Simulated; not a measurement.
# Si3H2Cl: results and run times by method

Si3H2Cl (SMILES [SiH][Si](=[SiH])Cl) has 6 atoms, and is taken here as neutral and with spin multiplicity 2. A run at the r²SCAN-D4/def2-SVP level (82 basis functions) needed 16 s, on 1 thread of an Intel Xeon at 2.5 GHz (Skylake/Cascade Lake). Every run below took under a minute.

Neighbour distances: Si–Cl 2.31 Å, Si–Si 2.23 to 2.27 Å, Si–H 1.51 to 1.53 Å. Single points, run with an electronic-structure code. Settings: unrestricted. Each run used 1 thread of an Intel Xeon at 2.5 GHz (Skylake/Cascade Lake).

| Method | Basis | Energy (hartree) | Wall time | Notes |
| --- | --- | --- | --- | --- |
| r²SCAN-D4 | def2-SVP (82 functions) | −1329.25472 | 16 s | no search from other starts |
| HF | STO-3G (38 functions) | −1312.42953 | 8.7 s |  |

No cost ratio is given, since the runs differ in settings. A busy host probably lengthened the run of HF/STO-3G.

The r²SCAN-D4/def2-SVP run was launched with `dft run input.yaml --threads 1 --pin off --max-ram 2610MiB --events-out events.jsonl --progress --plain --runs-dir runs`.

Each time is the wall time of a single run on a shared host, where other jobs can slow it. The program was a development build of December 2026, and later builds may differ in speed. Unless noted, its times include a search for a lower state from other starts. The results hold for the settings shown, and need not be converged.
